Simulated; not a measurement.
# CH3F2Ga: results and run times by method

CH3F2Ga (SMILES F[CH2][GaH][F]) has 7 atoms, and is taken here as neutral and with spin multiplicity 3, which need not be its ground state. A run at the B3LYP/6-31G* level (86 basis functions) took 13 s, on 1 thread of an Arm Neoverse V2.

Neighbour distances include: Ga–F 1.76 Å, Ga–C 1.98 Å, C–F 1.39 Å, Ga–H 1.55 Å. Single points, run with an electronic-structure code. Settings: unrestricted.
- HF (STO-3G, 36 functions): 2.1 s on 1 thread of an Arm Neoverse V2; energy −2136.14885 hartree
- B3LYP (6-31G*, 86 functions): 13 s on 1 thread of an Arm Neoverse V2; energy −2164.04644 hartree
- ωB97X (x2c-SVPall, 89 functions): 25 s on 1 thread of an Intel Xeon Platinum 8259CL (Cascade Lake); energy −2182.95026 hartree

No ratio to HF/STO-3G is drawn for B3LYP/6-31G* or ωB97X/x2c-SVPall, since the runs differ in hardware or settings.

The B3LYP/6-31G* run was launched with `dft run input.yaml --threads 1 --pin off --max-ram 2610MiB --events-out events.jsonl --progress --plain --runs-dir runs`.

Each time is the wall time of a single run on a host shared with other jobs, which makes it rough. The program was a development build of December 2026, and later builds may differ in speed. Unless noted, its times include a search for a lower state from other starts. Results belong to these settings; their convergence is not shown here.
